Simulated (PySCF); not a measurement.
# C4H5N2 at 3 levels of theory: results, times and hardware

C4H5N2 (SMILES c1cc[nH+]nc1) has 11 atoms, and is taken here with a charge of +1 and with spin multiplicity 1. A run at the PBE0-D3(BJ)/def2-TZVP level (216 basis functions) needed 9.0 s in PySCF, on 1 thread of an Arm Neoverse V1. Every run below took under a minute.

Neighbour distances include: N–N 1.31 Å, C–N 1.32 to 1.33 Å, C–C 1.39 to 1.41 Å, N–H 1.02 Å. Single points, run with PySCF 2.14.0 (with in-house routines). Settings: def2-TZVP (216 functions); density fitting. Each run used 1 thread of an Arm Neoverse V1.
- LDA: 20 s; energy −262.45223 hartree, HOMO–LUMO gap 3.71 eV
- HF: 3.0 s; energy −263.11145 hartree, HOMO–LUMO gap 12.58 eV
- PBE0-D3(BJ): 9.0 s; energy −264.44538 hartree, HOMO–LUMO gap 6.46 eV

At the same numerical settings on the same kind of machine, PBE0-D3(BJ) took about 0.46 times as long as LDA. A ratio under one can come from fewer iterations or a quieter host.

Times are wall-clock times, each measured once on a shared host, where other jobs can slow it. The results hold for the settings shown, and need not be converged.
